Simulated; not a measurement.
# CFNaSi at 2 levels of theory: results, times and hardware

CFNaSi (SMILES F[C]1=[Si+][Na-]1) has 4 atoms, and is taken here as neutral and with spin multiplicity 3, which need not be its ground state. A run at the r²SCAN-D4/def2-SVP level (61 basis functions) took 10 s, on 1 thread of an Intel Xeon at 2.5 GHz (Skylake/Cascade Lake). Every run below took under a minute.

Neighbour distances: Na–Si 2.75 Å, Si–C 1.83 Å, Na–C 2.45 Å, C–F 1.41 Å. Single points, run with an electronic-structure code. Settings: unrestricted. Each one ran with 1 thread of an Intel Xeon at 2.5 GHz (Skylake/Cascade Lake).
- r²SCAN-D4 (def2-SVP, 61 functions; no search from other starts): 10 s; energy −589.20522 hartree
- HF (STO-3G, 28 functions): 2.3 s; energy −580.67411 hartree

No ratio is drawn from the two times, since the runs differ in settings.

The r²SCAN-D4/def2-SVP run was launched with `dft run input.yaml --threads 1 --pin off --max-ram 2610MiB --events-out events.jsonl --progress --plain --runs-dir runs`.

Each time is the wall time of a single run on a host shared with other jobs, which makes it rough. The times of the program are those of a development build of December 2026. Unless noted, its times include a search for a lower state from other starts. Results belong to these settings; their convergence is not shown here.
